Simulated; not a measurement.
C2H8N2Sn: results and run times by method

C2H8N2Sn (SMILES C[N](C)[Sn][NH2]) has 13 atoms, and is taken here as neutral and with spin multiplicity 3, which need not be its ground state. A run at the r²SCAN-D4/def2-SVP level (122 basis functions) needed 8.4 s, on 2 threads of an Arm Neoverse V1.

Neighbour distances: Sn–N 2.04 to 2.07 Å, C–N 1.44 to 1.45 Å, N–H 1.01 Å, C–H 1.09 to 1.10 Å. Single point, computed with an electronic-structure code. Settings: def2-SVP (122 functions); unrestricted; no search from other starts; core potential. r²SCAN-D4 took 8.4 s on 2 threads of an Arm Neoverse V1. Result: energy −404.55505 hartree.

Another geometry was used too. Neighbour distances: Sn–N 2.11 to 2.14 Å, C–N 1.43 to 1.53 Å, N–H 0.90 to 1.01 Å, C–H 0.90 to 1.23 Å. The geometry need not be a minimum. Single point with forces, run with an electronic-structure code. Settings: ANO-RCC-VTZP (300 functions); unrestricted. revPBE took 31 s on 4 threads of an Intel Xeon Platinum 8259CL (Cascade Lake). Result: energy −6366.84622 hartree, dipole 3.86 D.

The r²SCAN-D4/def2-SVP run was launched with:
    dft run input.yaml --threads 2 --pin off --max-ram 5220MiB --events-out events.jsonl --progress --plain --runs-dir runs

Times are wall-clock times, each measured once on a host shared with other jobs, which makes it rough. The times of the program are those of a development build of December 2026. Unless noted, its times include a search for a lower state from other starts. The results hold for the settings shown, and need not be converged.
